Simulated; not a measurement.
MgZnH2O at 6 levels of theory: results, times and hardware

MgZnH2O has 5 atoms, and is taken here as neutral and with spin multiplicity 1. A run at the CCSD(T)/def2-TZVPP level (155 basis functions) needed 17 s, on 2 threads of an Intel Xeon 6975P-C (Granite Rapids). Every run below took under a minute.

Neighbour distances include: Mg–Zn 2.75 Å, Zn–O 1.93 Å, Mg–O 1.98 Å, Zn–H 1.55 Å. Single points, run with an electronic-structure code. Settings: def2-TZVPP (155 functions). Hardware for each run: 2 threads of an Intel Xeon 6975P-C (Granite Rapids).

Method     Energy (hartree)  Correlation energy (hartree)  HOMO–LUMO gap (eV)  Wall time  Notes
PBE-D4     −2055.48031       –                             –                   1.1 s
r²SCAN-D4  −2055.86826       –                             –                   1.9 s
B3LYP-D4   −2056.02886       –                             –                   1.4 s
PBE0-D4    −2055.51133       –                             3.17                1.3 s
ωB97M-V    −2055.81092       –                             –                   4.6 s
CCSD(T)    −2054.43567       −0.95788                      –                   17 s       11 frozen orbitals

On like hardware and at like settings, r²SCAN-D4 took about 1.9 times as long as PBE-D4, ωB97M-V about 4.4 times and CCSD(T) about 16 times.

The CCSD(T) run was launched with:
    dft run in.yaml --threads 2 --pin off --events-out ev --progress --plain --max-ram 4352MiB

Times are wall-clock times, each measured once on a shared host, where other jobs can slow it. The times of the program are those of a development build of December 2026. Unless noted, its times include a search for a lower state from other starts. Results belong to these settings; their convergence is not shown here.
